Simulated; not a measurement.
# NH14O5 at 3 levels of theory: results, times and hardware

NH14O5 (SMILES O.O.O.O.O.[NH4+]) has 20 atoms, and is taken here with a charge of +1 and with spin multiplicity 1. A geometry optimisation at the PBE0-D4/def2-TZVP level (270 basis functions) needed 53 s, on 4 threads of an Arm Neoverse V2. Every run below took under a minute.

Neighbour distances at the start: O–H 0.97 to 0.99 Å, N–H 1.05 to 1.06 Å. No bond of normal length joins its 6 pieces, which come within 1.71 Å. Geometry optimisations, computed with an electronic-structure code.

| Method | Basis | Energy (hartree) | Wall time | Hardware |
| --- | --- | --- | --- | --- |
| PBE-D4 | def2-SVP (154 functions) | −438.32036 | 11 s | 4 threads, Intel Xeon Platinum 8375C (Ice Lake) |
| HF | 6-31G* (118 functions) | −436.71572 | 14 s | 4 threads, Intel Xeon Platinum 8375C (Ice Lake) |
| PBE0-D4 | def2-TZVP (270 functions) | −438.88039 | 53 s | 4 threads, Arm Neoverse V2 |

No ratio to PBE-D4/def2-SVP is drawn for PBE0-D4/def2-TZVP, since the runs differ in hardware and settings.

The PBE0-D4/def2-TZVP run was launched with `dft run input.yaml --threads 4 --pin off --max-ram 10240MiB --backend cpu --events-out ev --progress --plain --runs-dir out`.

Times are wall-clock times, each measured once on a shared host, where other jobs can slow it. The times of the program are those of a development build of December 2026. Unless noted, its times include a search for a lower state from other starts. The results hold for the settings shown, and need not be converged.
